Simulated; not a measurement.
# How long does PBE0 take for As2S3?

As2S3 has 5 atoms, and is taken here with a charge of +1 and with spin multiplicity 2. A run at the PBE0-D4/def2-TZVP level (207 basis functions) finished in 9.5 s, on 4 threads of an Arm Neoverse V1.

Neighbour distances: As–As 2.45 Å, As–S 2.25 to 2.29 Å, S–S 2.10 Å. Single points, computed with an electronic-structure code. Settings: def2-TZVP (207 functions); unrestricted; no search from other starts. Hardware for each run: 4 threads of an Arm Neoverse V1.

| Method | Energy (hartree) | Wall time | Notes |
| --- | --- | --- | --- |
| PBE-D4 | −5665.01747 | 4.5 s | started from an earlier run |
| r²SCAN-D4 | −5666.06848 | 12 s | started from an earlier run |
| PBE0-D4 | −5665.21359 | 9.5 s |  |

No ratio to PBE-D4 is drawn for r²SCAN-D4 or PBE0-D4, because of different settings or a start from an earlier run.

The PBE0-D4 run was launched with `dft run in.yaml --threads 4 --pin off --events-out ev --progress --plain --max-ram 4787MiB`.

Each time is the wall time of a single run on a host shared with other jobs, which makes it rough. The program was a development build of December 2026, and later builds may differ in speed. Results belong to these settings; their convergence is not shown here.
